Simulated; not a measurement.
# How long does CCSD(T) take for C4H5NOSe?

C4H5NOSe (SMILES Nc1c[se]c(O)c1) has 12 atoms, and is taken here as neutral and with spin multiplicity 1. A run at the CCSD(T)/def2-SVP level (141 basis functions) finished in 1.7 min, on 2 threads of an Intel Xeon at 2.5 GHz (Skylake/Cascade Lake). Every run below took under five minutes.

Neighbour distances include: C–Se 1.89 to 1.90 Å, C–O 1.35 Å, C–N 1.40 Å, C–C 1.36 to 1.45 Å. Single points, run with an electronic-structure code. Each run used 2 threads of an Intel Xeon at 2.5 GHz (Skylake/Cascade Lake).
- MP2 (def2-TZVPP, 304 functions; 15 frozen orbitals): 45 s; energy −2684.96223 hartree, correlation energy −1.35370 hartree
- CCSD(T) (def2-SVP, 141 functions; 15 frozen orbitals): 1.7 min; energy −2684.16217 hartree, correlation energy −1.18225 hartree

No ratio is drawn from the two times, since the runs differ in settings.

Another geometry was used too. Neighbour distances include: C–Se 1.87 to 1.89 Å, C–O 1.35 Å, C–N 1.38 Å, C–C 1.35 to 1.43 Å. Single point, computed with an electronic-structure code. Settings: def2-SVP (141 functions); no search from other starts. r²SCAN-D4 took 6.3 s on 2 threads of an Intel Xeon at 2.5 GHz (Skylake/Cascade Lake). Result: energy −2686.27045 hartree, HOMO–LUMO gap 3.71 eV.

The CCSD(T)/def2-SVP run was launched with `dft run input.yaml --threads 2 --pin off --max-ram 5220MiB --events-out events.jsonl --progress --plain --runs-dir runs`.

Each time is the wall time of a single run on a host shared with other jobs, which makes it rough. The times of the program are those of a development build of December 2026. Unless noted, its times include a search for a lower state from other starts. Results belong to these settings; their convergence is not shown here.
